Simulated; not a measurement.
# What PBE and CCSD(T) cost for SiO2

SiO2 has 3 atoms, and is taken here with a charge of +1 and with spin multiplicity 2. A run at the CCSD(T)/def2-TZVPP level (104 basis functions) took 2.4 s, on 4 threads of an Arm Neoverse V2, building on an earlier run.

Neighbour distances: Si–O 1.78 Å, O–O 1.34 Å. Single points, run with an electronic-structure code. Settings: unrestricted; no search from other starts; started from an earlier run. Hardware for each run: 4 threads of an Arm Neoverse V2.

| Method | Basis | Energy (hartree) | Correlation energy (hartree) | Wall time | Notes |
| --- | --- | --- | --- | --- | --- |
| PBE-D4 | def2-TZVP (99 functions) | −439.28649 | – | 0.55 s |  |
| r²SCAN-D4 | def2-TZVP (99 functions) | −439.47089 | – | 1.4 s |  |
| HF | def2-TZVP (99 functions) | −438.31057 | – | 0.50 s |  |
| B3LYP-D4 | def2-TZVP (99 functions) | −439.58970 | – | 0.65 s |  |
| BHLYP-D4 | def2-TZVP (99 functions) | −439.49423 | – | 0.70 s |  |
| r²SCAN0-D4 | def2-TZVP (99 functions) | −439.43325 | – | 1.4 s |  |
| MP2 | def2-TZVP (99 functions) | −438.83425 | −0.52368 | 0.40 s | 7 frozen orbitals |
| RPA@PBE | def2-TZVP (99 functions) | −439.09580 | −0.82957 | 0.90 s | 7 frozen orbitals |
| CCSD(T) | def2-TZVPP (104 functions) | −438.87217 | −0.56133 | 2.4 s | 7 frozen orbitals |

No ratio to PBE-D4/def2-TZVP is drawn for the higher levels, because of different settings or a start from an earlier run.

The CCSD(T)/def2-TZVPP run was launched with `dft run in.yaml --threads 4 --pin off --events-out ev --progress --plain --max-ram 3916MiB`.

Times are wall-clock times, each measured once on a shared host, where other jobs can slow it. The times of the program are those of a development build of December 2026. The results hold for the settings shown, and need not be converged.
